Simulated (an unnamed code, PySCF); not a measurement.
# CH10N2OSi3: results and run times by method

CH10N2OSi3 (SMILES CN1[SiH2][SiH2]O[SiH]1N) has 17 atoms, and is taken here as neutral and with spin multiplicity 1. A run at the CCSD(T)/def2-SVP level (160 basis functions) finished in 42 s in the unnamed code, on 4 threads of an Arm Neoverse V1.

Neighbour distances include: Si–Si 2.35 Å, Si–O 1.68 Å, Si–N 1.71 to 1.76 Å, C–N 1.47 Å. Single points, computed with the unnamed code. Each one ran with 4 threads of an Arm Neoverse V1.

| Method | Basis | Energy (hartree) | Correlation energy (hartree) | Wall time | Notes |
| --- | --- | --- | --- | --- | --- |
| MP2 | def2-TZVPP (390 functions) | −1095.75173 | −1.18887 | 14 s | 19 frozen orbitals |
| CCSD(T) | def2-SVP (160 functions) | −1095.01873 | −1.04945 | 42 s | 19 frozen orbitals |

No ratio is drawn from the two times, since the runs differ in settings.

Another geometry was used too. Neighbour distances include: Si–Si 2.30 Å, Si–O 1.63 to 1.64 Å, Si–N 1.72 to 1.74 Å, C–N 1.44 Å. NMR calculation with field gradients and fields on a grid, computed with PySCF 2.14.0 (with in-house routines). Settings: pcSseg-1 (190 functions); density fitting; PBE0. Result: mean C shielding 155.9 ppm, mean H shielding 28.08 ppm, HOMO–LUMO gap 6.44 eV.

Another geometry was used too. Neighbour distances include: Si–Si 2.30 Å, Si–O 1.64 Å, Si–N 1.72 to 1.74 Å, C–N 1.45 Å. Single point, run with the unnamed code. Settings: def2-SVP (160 functions); no search from other starts. r²SCAN-D4 took 2.7 s on 4 threads of an Arm Neoverse V1. Result: energy −1096.83116 hartree.

The CCSD(T)/def2-SVP run was launched with `dft run input.yaml --threads 4 --pin off --max-ram 7830MiB --events-out events.jsonl --progress --plain --runs-dir runs`.

Each time is the wall time of a single run on a shared host, where other jobs can slow it. The times of the unnamed code are those of a development build of December 2026. Unless noted, its times include a search for a lower state from other starts. The results hold for the settings shown, and need not be converged.
